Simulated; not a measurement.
# Timings for MgB32N32: PBEsol and HSE06

The system is a supercell of composition MgB32N32 with a charge of +1 per cell. A run at the HSE06 level (65 atoms, 1×1×1 shifted k mesh) needed 1.9 min, on 7 threads of an Arm Neoverse V2. Every run below took under five minutes.

Cell: 65 atoms, edges of 7.212 Å, angles of 90°, 5.77 Å³ per atom. Single point with forces, populations and analysis of states, run with an electronic-structure code. Settings: plane waves to 420 eV with PAW; a 1×1×1 shifted k mesh; spin-polarised; symmetry off. HSE06 took 1.9 min on 7 threads of an Arm Neoverse V2. Result: gap 2.47 eV, largest force 0.176 eV/Å, net moment 1.00 μB.

Starting cell: 65 atoms, edges of 7.212 Å, angles of 90°, 5.77 Å³ per atom. Its atoms' positions may differ from those above. Relaxation of the atoms, computed with an electronic-structure code. Further output: populations. Settings: plane waves to 420 eV with PAW; a 1×1×1 shifted k mesh; spin-polarised; symmetry off. PBEsol took 77 s on 7 threads of an Arm Neoverse V2. Result: gap 1.05 eV, net moment 1.00 μB.

The HSE06 run was launched with `dft run in.yaml --threads 7 --pin off --max-ram 13300MiB --runs-dir r --events-out ev --progress --plain`.

Each time is the wall time of a single run on a host shared with other jobs, which makes it rough. The program was a development build of December 2026, and later builds may differ in speed. With spin, its times can include a search for a lower state. Gaps lie between the cell's highest filled and lowest empty level on the k mesh. The 1×1×1 mesh is coarse, and a denser one would cost more. Some runs may not have reached the lowest state. Results belong to these settings; their convergence is not shown here.
